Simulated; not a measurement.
The cost of calculations on Ba3ZrSe3

The system is a crystal of composition Ba3ZrSe3. A run at the r²SCAN level (7 atoms, 8×8×4 k mesh) needed 90 s, on 1 thread of an Intel Xeon Platinum 8259CL (Cascade Lake). Every run below took under five minutes.

Cell: 7 atoms, space group P4/mmm, edges of 4.660, 4.660 and 11.687 Å, angles of 90°, 36.25 Å³ per atom. Single points with forces and stress, computed with an electronic-structure code. Settings: no spin polarisation. Each one ran with 1 thread of an Intel Xeon Platinum 8259CL (Cascade Lake).

Method  Basis        k mesh  Gap (eV)  Pressure (GPa)  Largest force (eV/Å)  Wall time
PBE     PAW, 420 eV  6×6×2   none      0.0             0.016                 18 s
r²SCAN  PAW, 500 eV  8×8×4   none      −0.1            0.032                 90 s

No ratio is drawn from the two times, since the runs differ in settings.

The r²SCAN run was launched with:
    dft run input.yaml --threads 1 --pin off --max-ram 2560MiB --backend cpu --events-out ev --progress --plain --runs-dir out

Times are wall-clock times, each measured once on a host shared with other jobs, which makes it rough. The times of the program are those of a development build of December 2026. The results hold for the settings shown, and need not be converged.
